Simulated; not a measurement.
# The cost of calculations on B32As31

The system is a supercell of composition B32As31 with a charge of −1 per cell. A run at the HSE06 level (63 atoms, 1×1×1 shifted k mesh) took 17 s, on one NVIDIA GB200 GPU and 8 threads of an Arm Neoverse V2. Every run below took under a minute.

Cell: 63 atoms, edges of 9.536 Å, angles of 90°, 13.76 Å³ per atom. Single point with forces, populations and analysis of states, computed with an electronic-structure code. Settings: plane waves to 420 eV with PAW; a 1×1×1 shifted k mesh; no spin polarisation; symmetry off. HSE06 took 17 s on one NVIDIA GB200 GPU and 8 threads of an Arm Neoverse V2. Result: largest force 0.080 eV/Å.

At one k point in this cell, the results of HSE06 may be off.

Starting cell: 63 atoms, edges of 9.536 Å, angles of 90°, 13.76 Å³ per atom. Its atoms' positions may differ from those above. Relaxation of the atoms, run with an electronic-structure code. Further output: populations. Settings: plane waves to 420 eV with PAW; a 1×1×1 shifted k mesh; no spin polarisation; symmetry off. PBEsol took 6.6 s on one NVIDIA GB200 GPU and 8 threads of an Arm Neoverse V2. Result: gap 0.24 eV.

The HSE06 run was launched with `dft run in.yaml --threads 8 --pin off --max-ram 118750MiB --runs-dir r --events-out ev --progress --plain --backend cuda --devices 0, --max-vram 170GiB`.

Each time is the wall time of a single run on a host shared with other jobs, which makes it rough. Other jobs may have used the GPU too. The times of the program are those of a development build of December 2026. Gaps lie between the cell's highest filled and lowest empty level on the k mesh. Results belong to these settings; their convergence is not shown here.
